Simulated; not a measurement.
# Timings for Be4TeSe3: PBE and r²SCAN

The system is a crystal of composition Be4TeSe3. A run at the r²SCAN level (8 atoms, 8×8×8 k mesh) took 51 s, on 1 thread of an Intel Xeon Platinum 8488C (Sapphire Rapids).

Cell: 8 atoms, space group I-42m, edges of 6.491 Å, angles of 131.8°, 131.8° and 70.6°, 18.62 Å³ per atom. Single points, computed with an electronic-structure code. Settings: an 8×8×8 k mesh; no spin polarisation. Each one ran with 1 thread of an Intel Xeon Platinum 8488C (Sapphire Rapids).
- PBE (plane waves to 420 eV with PAW; started from an earlier run; also bands on a path): 48 s; gap 2.34 eV
- r²SCAN (plane waves to 500 eV with PAW; also forces and stress): 51 s; gap 2.78 eV, pressure −0.5 GPa, largest force 0.010 eV/Å

No cost ratio is given, since the runs differ in settings.

The r²SCAN run was launched with `dft run input.yaml --threads 1 --pin off --max-ram 2560MiB --backend cpu --events-out ev --progress --plain --runs-dir out`.

Each time is the wall time of a single run on a shared host, where other jobs can slow it. The times of the program are those of a development build of December 2026. Gaps are read on the k mesh, which can miss the band edges. The results hold for the settings shown, and need not be converged.
